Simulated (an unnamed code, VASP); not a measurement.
# Timings for TiPd: PBE, B3LYP and more

The system is a crystal of composition TiPd. A relaxation of cell and atoms at the B3LYP level (2 atoms, 5×5×4 k mesh) finished in 1.8 min in the unnamed code, on one NVIDIA H100 GPU and 2 threads of an AMD EPYC 7R13 (Zen 3).

Starting cell: 2 atoms, space group P4/mmm, edges of 2.815, 2.815 and 3.866 Å, angles of 90°, 15.31 Å³ per atom. Relaxations of cell and atoms, computed with the unnamed code. Settings: no spin polarisation.

| Method | Basis | k mesh | Relaxed volume (Å³/atom) | Gap (eV) | Wall time | Hardware | Notes |
| --- | --- | --- | --- | --- | --- | --- | --- |
| PBE | PAW, 420 eV | 7×7×5 | 15.65 | none | 4.1 s | 2 threads, Arm Neoverse V1 | also fields on a grid |
| r²SCAN | PAW, 500 eV | 9×9×7 | 15.31 | none | 15 s | 2 threads, Arm Neoverse V1 |  |
| HF | PAW, 420 eV | 5×5×4 | 16.02 | none | 2.6 min | 1 × NVIDIA H100 + 2 threads, AMD EPYC 7R13 (Zen 3) |  |
| B3LYP | PAW, 420 eV | 5×5×4 | 15.74 | none | 1.8 min | 1 × NVIDIA H100 + 2 threads, AMD EPYC 7R13 (Zen 3) |  |
| HSE06 | PAW, 420 eV | 5×5×4 | 15.19 | none | 76 s | 1 × NVIDIA H100 + 2 threads, AMD EPYC 7R13 (Zen 3) |  |
| PBE0 | PAW, 420 eV | 5×5×4 | 15.17 | none | 49 s | 1 × NVIDIA H100 + 2 threads, AMD EPYC 7R13 (Zen 3) |  |

No ratio to PBE is drawn for the higher levels, since the runs differ in hardware or settings. A busy host probably lengthened the run of B3LYP.

The cell is the same as at the start above. Single points with forces and stress, run with VASP 6.6.1. Settings: no spin polarisation.

| Method | Basis | k mesh | Gap (eV) | Pressure (GPa) | Hardware | Notes |
| --- | --- | --- | --- | --- | --- | --- |
| PBE | PAW (Pd, Ti_sv), 520 eV | 9×9×7 | none | 2.8 | 1 MPI rank, Intel Xeon Platinum 8175M (Skylake) |  |
| r²SCAN | PAW (Pd, Ti_sv), 550 eV | 5×5×4 | none | 0.3 | 1 MPI rank, AMD EPYC 7R13 (Zen 3) | also fields on a grid |
| r²SCAN50 | PAW (Pd, Ti_sv), 440 eV | 5×5×4 | none | −5.6 | 1 MPI rank, Intel Xeon Platinum 8375C (Ice Lake) | also fields on a grid |

Each step of the r²SCAN50 run was launched with `mpirun -np 1 vasp_std > vasp.out`.

Each time is the wall time of a single run on a shared host, where other jobs can slow it. Other jobs may have used the GPU too. The times of the unnamed code are those of a development build of December 2026. Results belong to these settings; their convergence is not shown here.
